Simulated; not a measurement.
# Timings for Ag9: PBE, MP2 and more

Ag9 has 9 atoms, and is taken here with a charge of +1 and with spin multiplicity 1. A run at the MP2/def2-SVP level (279 basis functions) took 53 s, on 4 threads of an Arm Neoverse N1, building on an earlier run.

Neighbour distances: Ag–Ag 2.68 to 3.00 Å. Single points, computed with an electronic-structure code. Settings: no search from other starts; core potential; started from an earlier run. Each one ran with 4 threads of an Arm Neoverse N1.

| Method | Basis | Energy (hartree) | Correlation energy (hartree) | HOMO–LUMO gap (eV) | Wall time | Notes |
| --- | --- | --- | --- | --- | --- | --- |
| PBE-D4 | def2-TZVP (360 functions) | −1323.20002 | – | 1.21 | 32 s | also forces |
| r²SCAN-D4 | def2-TZVP (360 functions) | −1323.51664 | – | 1.32 | 67 s |  |
| B3LYP-D4 | def2-TZVP (360 functions) | −1323.53506 | – | 2.04 | 70 s |  |
| CAM-B3LYP-D4 | def2-TZVP (360 functions) | −1322.70532 | – | 3.80 | 80 s |  |
| PBE0-D4 | def2-TZVP (360 functions) | −1323.00051 | – | 2.28 | 85 s |  |
| MP2 | def2-SVP (279 functions) | −1318.05802 | −3.35113 | – | 53 s | no frozen orbitals |

No ratio to PBE-D4/def2-TZVP is drawn for the higher levels, since the runs differ in settings.

The MP2/def2-SVP run was launched with `dft run in.yaml --threads 4 --pin off --events-out ev --progress --plain --max-ram 8704MiB`.

Times are wall-clock times, each measured once on a shared host, where other jobs can slow it. The times of the program are those of a development build of December 2026. The results hold for the settings shown, and need not be converged.
